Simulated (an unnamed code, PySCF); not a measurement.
# C4H7O: results and run times by method

C4H7O (SMILES CC1CC1[O-]) has 12 atoms, and is taken here with a charge of −1 and with spin multiplicity 1. A TDDFT calculation at the ωB97X-D/pcJ-1 level (205 basis functions) finished in PySCF.

Neighbour distances: C–O 1.28 Å, C–C 1.51 to 1.54 Å, C–H 1.08 to 1.13 Å. Single points, computed with the unnamed code. Each one ran with 4 threads of an Arm Neoverse V1.
- r²SCAN-D4 (def2-SVPD, 159 functions; no search from other starts): 1.6 s; energy −231.53080 hartree
- HF (STO-3G, 32 functions): 0.10 s; energy −227.26801 hartree

No cost ratio is given, since the runs differ in settings.

Another geometry was used too. Neighbour distances: C–O 1.29 Å, C–C 1.51 to 1.55 Å, C–H 1.08 to 1.13 Å. TDDFT calculation with polarisability and fields on a grid, run with PySCF 2.14.0 (with in-house routines). Settings: pcJ-1 (205 functions); density fitting; ωB97X-D (3 singlets). Result: lowest singlet excitation 4.54 eV, HOMO–LUMO gap 8.79 eV.

The r²SCAN-D4/def2-SVPD run was launched with `dft run input.yaml --threads 4 --pin off --max-ram 7830MiB --events-out events.jsonl --progress --plain --runs-dir runs`.

Each time is the wall time of a single run on a shared host, where other jobs can slow it. The times of the unnamed code are those of a development build of December 2026. Unless noted, its times include a search for a lower state from other starts. The results hold for the settings shown, and need not be converged.
